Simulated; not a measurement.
# What PBE and HSE06 cost for Ga36CN35H

The system is a supercell of composition Ga36CN35H with a charge of +1 per cell. A run at the HSE06 level (73 atoms, 1×1×1 shifted k mesh) took 74 s, on one NVIDIA H100 GPU and 4 threads of an AMD EPYC 7R13 (Zen 3), building on an earlier run.

Cell: 73 atoms, edges of 9.656, 9.656 and 10.487 Å, angles of 90°, 90° and 120°, 11.60 Å³ per atom. Single points with forces, computed with an electronic-structure code. Settings: spin-polarised; total moment held. Each one ran with one NVIDIA H100 GPU and 4 threads of an AMD EPYC 7R13 (Zen 3).
- PBE (plane waves to 420 eV with PAW (an earlier set); 2×2×2 shifted mesh; started from an earlier run; also populations, field gradients and analysis of states): 25 s; no gap, largest force 0.326 eV/Å, net moment 1.00 μB
- r²SCAN (plane waves to 500 eV with PAW (an earlier set); 2×2×2 shifted mesh): 10 s; no gap, largest force 0.444 eV/Å, net moment 1.00 μB
- HSE06 (plane waves to 420 eV with PAW (an earlier set); 1×1×1 shifted mesh; started from an earlier run; also populations, field gradients and analysis of states): 74 s; gap 0.69 eV, largest force 0.824 eV/Å, net moment 1.00 μB

No ratio to PBE is drawn for r²SCAN or HSE06, since the runs differ in settings. At one k point in this cell, the results of HSE06 may be off.

Times are wall-clock times, each measured once on a host shared with other jobs, which makes it rough. Other jobs may have used the GPU too. The program was a development build of December 2026, and later builds may differ in speed. With spin, its times can include a search for a lower state. Gaps lie between the cell's highest filled and lowest empty level on the k mesh. The 1×1×1 mesh is coarse, and a denser one would cost more. Results belong to these settings; their convergence is not shown here.
